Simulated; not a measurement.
# The cost of calculations on C2H2Ga

C2H2Ga has 5 atoms, and is taken here with a charge of −1 and with spin multiplicity 1. A run at the r²SCAN-D4/def2-SVPD level (94 basis functions) needed 1.4 s, on 2 threads of an Arm Neoverse V1. Every run below took under ten seconds.

Neighbour distances: Ga–C 2.20 Å, C–C 1.22 Å, C–H 1.07 Å. No bond of normal length joins C2HGa and H, which come within 2.22 Å. Single points, run with an electronic-structure code. Each one ran with 2 threads of an Arm Neoverse V1.
- r²SCAN-D4 (def2-SVPD, 94 functions; no search from other starts): 1.4 s; energy −2001.81276 hartree
- HF (STO-3G, 30 functions): 0.37 s; energy −1976.49081 hartree

No ratio is drawn from the two times, since the runs differ in settings.

The r²SCAN-D4/def2-SVPD run was launched with `dft run input.yaml --threads 2 --pin off --max-ram 4350MiB --events-out events.jsonl --progress --plain --runs-dir runs`.

Times are wall-clock times, each measured once on a host shared with other jobs, which makes it rough. The times of the program are those of a development build of December 2026. Unless noted, its times include a search for a lower state from other starts. Results belong to these settings; their convergence is not shown here.
